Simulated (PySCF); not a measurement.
# How long does HSE06 take for C6H4Br?

C6H4Br (SMILES Brc1[c]cccc1) has 11 atoms, and is taken here as neutral and with spin multiplicity 2. A run at the HSE06/def2-TZVP level (258 basis functions) finished in 81 s in PySCF, on 1 thread of an Arm Neoverse V2. Every run below took under five minutes.

Neighbour distances: C–Br 1.89 Å, C–C 1.37 to 1.40 Å, C–H 1.09 Å. Single points, run with PySCF 2.14.0 (with in-house routines). Settings: def2-TZVP (258 functions); unrestricted; density fitting. Each run used 1 thread of an Arm Neoverse V2.

| Method | Energy (hartree) | Dipole (D) | Wall time |
| --- | --- | --- | --- |
| BP86-D3(BJ) | −2805.48712 | 2.13 | 51 s |
| HSE06 | −2804.62254 | 2.17 | 81 s |
| PBE0-D3(BJ) | −2804.63093 | 2.18 | 56 s |

At the same numerical settings on the same kind of machine, PBE0-D3(BJ) took about 1.1 times as long as BP86-D3(BJ).

Times are wall-clock times, each measured once on a shared host, where other jobs can slow it. Results belong to these settings; their convergence is not shown here.
